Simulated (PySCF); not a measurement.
# What revPBE and PBE0 cost for C8H8O

C8H8O (SMILES C#CC=C(C#C)OCC) has 17 atoms, and is taken here as neutral and with spin multiplicity 1. An NMR calculation at the PBE0/pcSseg-1 level (193 basis functions) needed 29 s in PySCF, on 1 thread of an Arm Neoverse V2.

Neighbour distances: C–O 1.36 to 1.41 Å, C–C 1.20 to 1.53 Å, C–H 1.05 to 1.09 Å. NMR calculations with field gradients, computed with PySCF 2.14.0 (with in-house routines). Settings: density fitting. Each run used 1 thread of an Arm Neoverse V2.
- revPBE (6-31G, 97 functions; also a triplet excitation): 22 s; mean C shielding 120.1 ppm, mean H shielding 29.86 ppm, HOMO–LUMO gap 3.38 eV
- PBE0 (pcSseg-1, 193 functions): 29 s; mean C shielding 101.6 ppm, mean H shielding 28.59 ppm, HOMO–LUMO gap 5.11 eV
- ωB97X (pcSseg-1, 193 functions): 38 s; mean C shielding 104.6 ppm, mean H shielding 28.76 ppm, HOMO–LUMO gap 9.25 eV

No ratio to revPBE/6-31G is drawn for PBE0/pcSseg-1 or ωB97X/pcSseg-1, since the runs differ in settings.

Times are wall-clock times, each measured once on a shared host, where other jobs can slow it. Results belong to these settings; their convergence is not shown here.
